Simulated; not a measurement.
# How long does CCSD(T) take for CH2S2?

CH2S2 has 5 atoms, and is taken here as neutral and with spin multiplicity 1. A run at the CCSD(T)/def2-TZVPP level (143 basis functions) needed 15 s, on 2 threads of an Arm Neoverse V2. Every run below took under a minute.

Neighbour distances: S–S 2.22 Å, C–S 1.56 Å, S–H 1.34 to 1.37 Å. Single points, computed with an electronic-structure code. Settings: def2-TZVPP (143 functions). Hardware for each run: 2 threads of an Arm Neoverse V2.

| Method | Energy (hartree) | Correlation energy (hartree) | HOMO–LUMO gap (eV) | Wall time | Notes |
| --- | --- | --- | --- | --- | --- |
| PBE-D4 | −835.15927 | – | – | 1.1 s |  |
| r²SCAN-D4 | −835.46160 | – | – | 2.6 s |  |
| B3LYP-D4 | −835.57652 | – | – | 1.6 s |  |
| PBE0-D4 | −835.20697 | – | 3.91 | 1.6 s |  |
| ωB97M-V | −835.46130 | – | – | 5.0 s |  |
| CCSD(T) | −834.49862 | −0.59564 | – | 15 s | 11 frozen orbitals |

On like hardware and at like settings, r²SCAN-D4 took about 2.5 times as long as PBE-D4, ωB97M-V about 4.8 times and CCSD(T) about 14 times.

The CCSD(T) run was launched with `dft run in.yaml --threads 2 --pin off --events-out ev --progress --plain --max-ram 4352MiB`.

Each time is the wall time of a single run on a shared host, where other jobs can slow it. The times of the program are those of a development build of December 2026. Unless noted, its times include a search for a lower state from other starts. Results belong to these settings; their convergence is not shown here.
